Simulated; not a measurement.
# How long does CCSD(T) take for C2H11GeNSi?

C2H11GeNSi (SMILES CC[N]([SiH3])[GeH3]) has 16 atoms, and is taken here as neutral and with spin multiplicity 1. A run at the CCSD(T)/def2-SVP level (147 basis functions) needed 28 s, on 4 threads of an Arm Neoverse V1.

Neighbour distances include: Ge–N 1.84 Å, Si–N 1.72 Å, C–N 1.46 Å, C–C 1.52 Å. Single points, computed with an electronic-structure code. Hardware for each run: 4 threads of an Arm Neoverse V1.

| Method | Basis | Energy (hartree) | Correlation energy (hartree) | HOMO–LUMO gap (eV) | Dipole (D) | Wall time | Notes |
| --- | --- | --- | --- | --- | --- | --- | --- |
| LDA | def2-TZVPP (337 functions) | −2498.57157 | – | 4.68 | – | 2.5 s |  |
| revPBE-D4 | def2-TZVPP (337 functions) | −2503.91755 | – | 4.98 | – | 4.0 s |  |
| B97M-V | def2-TZVPP (337 functions) | −2503.68562 | – | 5.46 | – | 19 s |  |
| r²SCAN-D4 | def2-TZVPP (337 functions) | −2504.03274 | – | 5.48 | 1.00 | 9.5 s | also forces |
| HSE06-D4 | def2-TZVPP (337 functions) | −2503.59196 | – | 6.24 | – | 7.5 s |  |
| LC-ωPBE | def2-TZVPP (337 functions) | −2503.71135 | – | 11.86 | – | 5.5 s |  |
| PBE0-D4 | def2-TZVPP (337 functions) | −2503.60765 | – | 7.02 | – | 7.0 s |  |
| PBE-QIDH | def2-TZVPP (337 functions) | −2503.17266 | – | – | – | 13 s | 17 frozen orbitals |
| MP2 | def2-TZVPP (337 functions) | −2501.92814 | −0.96006 | – | – | 9.0 s | 17 frozen orbitals |
| RPA@PBE | def2-TZVPP (337 functions) | −2502.52289 | −1.63363 | – | – | 12 s | 17 frozen orbitals |
| CCSD(T) | def2-SVP (147 functions) | −2501.33796 | −0.88969 | – | – | 28 s | 17 frozen orbitals |

At the same numerical settings on the same kind of machine, PBE-QIDH/def2-TZVPP took about 5.2 times as long as LDA/def2-TZVPP, MP2/def2-TZVPP about 3.6 times and RPA@PBE/def2-TZVPP about 4.8 times. No ratio to LDA/def2-TZVPP is drawn for r²SCAN-D4/def2-TZVPP or CCSD(T)/def2-SVP, since the runs differ in settings.

The CCSD(T)/def2-SVP run was launched with `dft run in.yaml --threads 4 --pin off --events-out ev --progress --plain --max-ram 11315MiB`.

Times are wall-clock times, each measured once on a shared host, where other jobs can slow it. The times of the program are those of a development build of December 2026. Unless noted, its times include a search for a lower state from other starts. Results belong to these settings; their convergence is not shown here.
